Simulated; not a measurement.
# What HF and r²SCAN cost for C4H5FO2S

C4H5FO2S (SMILES CC1=C(F)S(=O)(=O)C1) has 13 atoms, and is taken here as neutral and with spin multiplicity 1. A run at the r²SCAN-D4/def2-SVP level (141 basis functions) took 2.2 s, on 4 threads of an Arm Neoverse V1. Every run below took under ten seconds.

Neighbour distances include: S–O 1.43 Å, C–S 1.82 to 1.85 Å, C–F 1.33 Å, C–C 1.33 to 1.50 Å. Single points, run with an electronic-structure code. Each one ran with 4 threads of an Arm Neoverse V1.

| Method | Basis | Energy (hartree) | Wall time | Notes |
| --- | --- | --- | --- | --- |
| r²SCAN-D4 | def2-SVP (141 functions) | −803.12871 | 2.2 s | no search from other starts |
| HF | STO-3G (49 functions) | −790.98883 | 0.22 s |  |

No cost ratio is given, since the runs differ in settings.

The r²SCAN-D4/def2-SVP run was launched with `dft run input.yaml --threads 4 --pin off --max-ram 7830MiB --events-out events.jsonl --progress --plain --runs-dir runs`.

Each time is the wall time of a single run on a host shared with other jobs, which makes it rough. The times of the program are those of a development build of December 2026. Unless noted, its times include a search for a lower state from other starts. The results hold for the settings shown, and need not be converged.
